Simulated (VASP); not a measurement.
# La2Hf: results and run times by method

The system is a crystal of composition La2Hf. A run at the HSE06 level (6 atoms, 2×2×2 k mesh) finished in 20 min in VASP, with 1 MPI rank on an Intel Xeon Platinum 8375C (Ice Lake).

Cell: 6 atoms, space group Fd-3m, edges of 6.441 Å, angles of 60°, 31.49 Å³ per atom. Single points, computed with VASP 6.6.1. Settings: no spin polarisation.

| Method | Basis | k mesh | Gap (eV) | Pressure (GPa) | Wall time | Hardware |
| --- | --- | --- | --- | --- | --- | --- |
| PBE | PAW (Hf_pv, La), 500 eV | 7×7×7 | none | −0.7 | 2.7 min | 1 MPI rank, Intel Xeon Platinum 8488C (Sapphire Rapids) |
| HSE06 | PAW (Hf_pv, La), 400 eV | 2×2×2 | 0.34 | −5.6 | 20 min | 1 MPI rank, Intel Xeon Platinum 8375C (Ice Lake) |

No ratio is drawn from the two times, since the runs differ in hardware and settings. The time of HSE06 includes a first step with PBE, which took 31 s.

Each step of the HSE06 run was launched with `mpirun -np 1 vasp_std > vasp.out`.

Each time is the wall time of a single run on a host shared with other jobs, which makes it rough. Gaps are read on the k mesh, which can miss the band edges. The results hold for the settings shown, and need not be converged.
